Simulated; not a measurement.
CH3ClFSi2: results and run times by method

CH3ClFSi2 (SMILES F[SiH][CH][SiH]Cl) has 8 atoms, and is taken here as neutral and with spin multiplicity 2. A run at the r²SCAN-D4/def2-SVP level (97 basis functions) finished in 4.2 s, on 2 threads of an Intel Xeon Platinum 8259CL (Cascade Lake). Every run below took under ten seconds.

Neighbour distances include: Si–Cl 2.04 Å, Si–F 1.61 Å, Si–C 1.78 to 1.83 Å, Si–H 1.44 to 1.45 Å. Single points, run with an electronic-structure code. Settings: unrestricted. Hardware for each run: 2 threads of an Intel Xeon Platinum 8259CL (Cascade Lake).

Method     Basis                    Energy (hartree)  Wall time  Notes
r²SCAN-D4  def2-SVP (97 functions)  −1178.36987       4.2 s      no search from other starts
HF         STO-3G (40 functions)    −1162.92958       1.4 s

No ratio is drawn from the two times, since the runs differ in settings. ⟨S²⟩ of the unrestricted determinant reaches 1.27, against 0.75 for a pure spin state.

The r²SCAN-D4/def2-SVP run was launched with:
    dft run input.yaml --threads 2 --pin off --max-ram 4350MiB --events-out events.jsonl --progress --plain --runs-dir runs

Each time is the wall time of a single run on a host shared with other jobs, which makes it rough. The times of the program are those of a development build of December 2026. Unless noted, its times include a search for a lower state from other starts. The results hold for the settings shown, and need not be converged.
